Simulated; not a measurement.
# Timings for CH8Si3: revPBE and ωB97M-V

CH8Si3 has 12 atoms, and is taken here with a charge of +1 and with spin multiplicity 2. A run at the ωB97M-V/cc-pVDZ level (108 basis functions) took 13 s, on 4 threads of an Arm Neoverse V2.

Neighbour distances: Si–Si 2.25 to 2.32 Å, Si–C 1.89 to 1.91 Å, Si–H 1.48 to 1.49 Å, C–H 1.09 Å. Single points, computed with an electronic-structure code. Settings: unrestricted; scalar-relativistic. Hardware for each run: 4 threads of an Arm Neoverse V2.

| Method | Basis | Energy (hartree) | Wall time | Notes |
| --- | --- | --- | --- | --- |
| revPBE-D3(BJ) | pcseg-2 (244 functions) | −912.60790 | 5.0 s |  |
| ωB97M-V | cc-pVDZ (108 functions) | −912.55772 | 13 s | also forces |

No ratio is drawn from the two times, since the runs differ in settings.

The ωB97M-V/cc-pVDZ run was launched with `dft run in.yaml --threads 4 --pin off --events-out ev --progress --plain --max-ram 10444MiB`.

Times are wall-clock times, each measured once on a shared host, where other jobs can slow it. The program was a development build of December 2026, and later builds may differ in speed. Unless noted, its times include a search for a lower state from other starts. Results belong to these settings; their convergence is not shown here.
